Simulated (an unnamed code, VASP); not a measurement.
# The cost of calculations on MnSe

The system is a crystal of composition MnSe.

Cell: 4 atoms, space group P4/nmm, edges of 3.613, 3.613 and 6.246 Å, angles of 90°, 20.39 Å³ per atom. Single points with forces, stress and populations, computed with VASP 6.6.1. Settings: spin-polarised.
- LDA (plane waves to 500 eV with PAW (Mn_pv, Se); 12×12×6 mesh): 6.2 min with 1 MPI rank on an AMD EPYC (Zen 5); no gap, pressure −8.2 GPa, largest force 0.951 eV/Å, net moment 2.71 μB
- PBE (plane waves to 500 eV with PAW (Mn_pv, Se); 2×2×1 mesh): 40 s with 1 MPI rank on an AMD EPYC 7R13 (Zen 3); no gap, pressure 0.6 GPa, largest force 0.779 eV/Å, net moment 3.00 μB
- r²SCAN (plane waves to 550 eV with PAW (Mn_pv, Se); 6×6×4 mesh): 6.4 min with 1 MPI rank on an Intel Xeon; no gap, pressure 4.4 GPa, largest force 0.417 eV/Å, net moment 4.92 μB

No ratio to PBE is drawn for r²SCAN, since the runs differ in hardware and settings. The time of r²SCAN includes a first step with PBE, which took 97 s.

Another cell: 4 atoms, space group P4/nmm, edges of 3.812, 3.812 and 5.587 Å, angles of 90°, 20.29 Å³ per atom. Single point with forces, stress, DOS, Bader charges, populations and fields on a grid, run with the unnamed code. Settings: plane waves to 420 eV with PAW; a 5×5×3 k mesh; spin-polarised; PBE0. Result: gap 2.85 eV, pressure 16.8 GPa, largest force 1.755 eV/Å.

The forces show that the atoms are well away from equilibrium.

The PBE0 run was launched with `dft run input.yaml --threads 2 --pin off --max-ram 5120MiB --backend cpu --events-out ev --progress --plain --runs-dir out`.

Each time is the wall time of a single run on a host shared with other jobs, which makes it rough. Gaps are read on the k mesh, which can miss the band edges. The 2×2×1 mesh is coarse, and a denser one would cost more. Results belong to these settings; their convergence is not shown here.
